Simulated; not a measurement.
Timings for CH5F3GeSSi: r²SCAN, CCSD(T) and more

CH5F3GeSSi (SMILES FC(F)(F)[SiH](S)[GeH3]) has 12 atoms, and is taken here as neutral and with spin multiplicity 1. A run at the CCSD(T)/def2-SVP level (149 basis functions) took 2.7 min, on 2 threads of an Intel Xeon at 2.5 GHz (Skylake/Cascade Lake). Every run below took under five minutes.

Neighbour distances include: Ge–Si 2.39 Å, Si–S 2.16 Å, Si–C 1.95 Å, C–F 1.36 Å. Single points, run with an electronic-structure code. Each run used 2 threads of an Intel Xeon at 2.5 GHz (Skylake/Cascade Lake).

Method   Basis                       Energy (hartree)  Correlation energy (hartree)  HOMO–LUMO gap (eV)  Dipole (D)  Wall time  Notes
PBE0     def2-SVPD (218 functions)   −3103.80676       –                             6.97                2.91        38 s       also forces
MP2      def2-TZVPP (326 functions)  −3102.58782       −1.46183                      –                   –           58 s       23 frozen orbitals
CCSD(T)  def2-SVP (149 functions)    −3101.41859       −1.22111                      –                   –           2.7 min    23 frozen orbitals

No ratio to PBE0/def2-SVPD is drawn for MP2/def2-TZVPP or CCSD(T)/def2-SVP, since the runs differ in settings.

Another geometry was used too. Neighbour distances include: Ge–Si 2.34 Å, Si–S 2.14 Å, Si–C 1.95 Å, C–F 1.34 to 1.36 Å. Single point, computed with an electronic-structure code. Settings: def2-SVP (149 functions); no search from other starts. r²SCAN-D4 took 8.4 s on 2 threads of an Intel Xeon at 2.5 GHz (Skylake/Cascade Lake). Result: energy −3104.41495 hartree, HOMO–LUMO gap 5.40 eV.

The CCSD(T)/def2-SVP run was launched with:
    dft run input.yaml --threads 2 --pin off --max-ram 5220MiB --events-out events.jsonl --progress --plain --runs-dir runs

Times are wall-clock times, each measured once on a host shared with other jobs, which makes it rough. The times of the program are those of a development build of December 2026. Unless noted, its times include a search for a lower state from other starts. Results belong to these settings; their convergence is not shown here.
